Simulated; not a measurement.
# The cost of calculations on CH7FOSi2

CH7FOSi2 (SMILES OC(F)([SiH3])[SiH3]) has 12 atoms, and is taken here as neutral and with spin multiplicity 1. A run at the CCSD(T)/def2-TZVPP level (275 basis functions) finished in 3.8 min, on 4 threads of an Arm Neoverse V1. Every run below took under five minutes.

Neighbour distances include: Si–C 1.91 Å, C–F 1.42 Å, C–O 1.39 Å, Si–H 1.48 to 1.49 Å. Single points, run with an electronic-structure code. Each one ran with 4 threads of an Arm Neoverse V1.

| Method | Basis | Energy (hartree) | Correlation energy (hartree) | HOMO–LUMO gap (eV) | Dipole (D) | Wall time | Notes |
| --- | --- | --- | --- | --- | --- | --- | --- |
| LDA | def2-TZVPP (275 functions) | −792.55387 | – | 5.44 | – | 1.4 s |  |
| revPBE-D4 | def2-TZVPP (275 functions) | −796.28376 | – | 5.61 | – | 2.6 s |  |
| B97M-V | def2-TZVPP (275 functions) | −796.23884 | – | 6.08 | – | 11 s |  |
| r²SCAN-D4 | def2-TZVPP (275 functions) | −796.29510 | – | 6.21 | 1.46 | 5.5 s | also forces |
| HSE06-D4 | def2-TZVPP (275 functions) | −795.96156 | – | 7.01 | – | 4.1 s |  |
| PBE0-D4 | def2-TZVPP (275 functions) | −795.98544 | – | 7.78 | – | 3.7 s |  |
| r²SCANh-D4 | def2-TZVPP (275 functions) | −796.27958 | – | 7.02 | – | 6.5 s |  |
| B2PLYP | def2-TZVPP (275 functions) | −796.06545 | – | – | – | 8.0 s | 13 frozen orbitals |
| MP2 | def2-QZVPP (521 functions) | −795.20686 | −0.98620 | – | – | 28 s | 13 frozen orbitals |
| RPA@PBE | def2-TZVPP (275 functions) | −795.64796 | −1.53130 | – | – | 6.0 s | 13 frozen orbitals |
| CCSD(T) | def2-TZVPP (275 functions) | −795.19021 | −0.99731 | – | – | 3.8 min | 13 frozen orbitals |

On like hardware and at like settings, B2PLYP/def2-TZVPP took about 5.5 times as long as LDA/def2-TZVPP, RPA@PBE/def2-TZVPP about 4.1 times and CCSD(T)/def2-TZVPP about 160 times. No ratio to LDA/def2-TZVPP is drawn for r²SCAN-D4/def2-TZVPP or MP2/def2-QZVPP, since the runs differ in settings.

The CCSD(T)/def2-TZVPP run was launched with `dft run in.yaml --threads 4 --pin off --events-out ev --progress --plain --max-ram 10444MiB`.

Times are wall-clock times, each measured once on a host shared with other jobs, which makes it rough. The times of the program are those of a development build of December 2026. Unless noted, its times include a search for a lower state from other starts. Results belong to these settings; their convergence is not shown here.
